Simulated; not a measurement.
# C5H8F2S at 2 levels of theory: results, times and hardware

C5H8F2S (SMILES CC(=S)CC(F)CF) has 16 atoms, and is taken here as neutral and with spin multiplicity 1. A run at the r²SCAN-D4/def2-SVP level (156 basis functions) finished in 2.4 s, on 4 threads of an Arm Neoverse V1. Every run below took under ten seconds.

Neighbour distances: C–S 1.62 Å, C–F 1.37 to 1.38 Å, C–C 1.48 to 1.53 Å, C–H 1.09 to 1.10 Å. Single points, run with an electronic-structure code. Each run used 4 threads of an Arm Neoverse V1.
- r²SCAN-D4 (def2-SVP, 156 functions; no search from other starts): 2.4 s; energy −792.54937 hartree
- HF (STO-3G, 52 functions): 0.26 s; energy −780.89279 hartree

No ratio is drawn from the two times, since the runs differ in settings.

The r²SCAN-D4/def2-SVP run was launched with `dft run input.yaml --threads 4 --pin off --max-ram 7830MiB --events-out events.jsonl --progress --plain --runs-dir runs`.

Times are wall-clock times, each measured once on a host shared with other jobs, which makes it rough. The program was a development build of December 2026, and later builds may differ in speed. Unless noted, its times include a search for a lower state from other starts. The results hold for the settings shown, and need not be converged.
